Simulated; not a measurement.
Timings for SnGeH6O2: r²SCAN, CCSD(T) and more

SnGeH6O2 (SMILES [OH2+][SnH-][O][GeH3]) has 10 atoms, and is taken here as neutral and with spin multiplicity 1. A run at the CCSD(T)/def2-SVP level (116 basis functions) finished in 25 s, on 2 threads of an Arm Neoverse V1.

Neighbour distances include: Sn–O 2.09 to 2.38 Å, Ge–O 1.77 Å, Sn–H 1.80 Å, Ge–H 1.54 Å. Single points, run with an electronic-structure code. Settings: core potential. Each one ran with 2 threads of an Arm Neoverse V1.

Method   Basis                       Energy (hartree)  Correlation energy (hartree)  HOMO–LUMO gap (eV)  Dipole (D)  Wall time  Notes
PBE0     def2-TZVPD (244 functions)  −2445.03976       –                             4.85                0.80        12 s       also forces
MP2      def2-TZVPP (244 functions)  −2443.12206       −1.08700                      –                   –           8.7 s      15 frozen orbitals
CCSD(T)  def2-SVP (116 functions)    −2442.35356       −0.78261                      –                   –           25 s       15 frozen orbitals

No ratio to PBE0/def2-TZVPD is drawn for MP2/def2-TZVPP or CCSD(T)/def2-SVP, since the runs differ in settings.

Another geometry was used too. Neighbour distances include: Sn–O 2.08 to 2.51 Å, Ge–O 1.71 Å, Sn–H 1.92 Å, Ge–H 1.50 to 1.51 Å. Single point, run with an electronic-structure code. Settings: def2-SVP (116 functions); no search from other starts; core potential. r²SCAN-D4 took 2.1 s on 2 threads of an Arm Neoverse V1. Result: energy −2444.98956 hartree.

The CCSD(T)/def2-SVP run was launched with:
    dft run input.yaml --threads 2 --pin off --max-ram 4350MiB --events-out events.jsonl --progress --plain --runs-dir runs

Each time is the wall time of a single run on a shared host, where other jobs can slow it. The program was a development build of December 2026, and later builds may differ in speed. Unless noted, its times include a search for a lower state from other starts. Results belong to these settings; their convergence is not shown here.
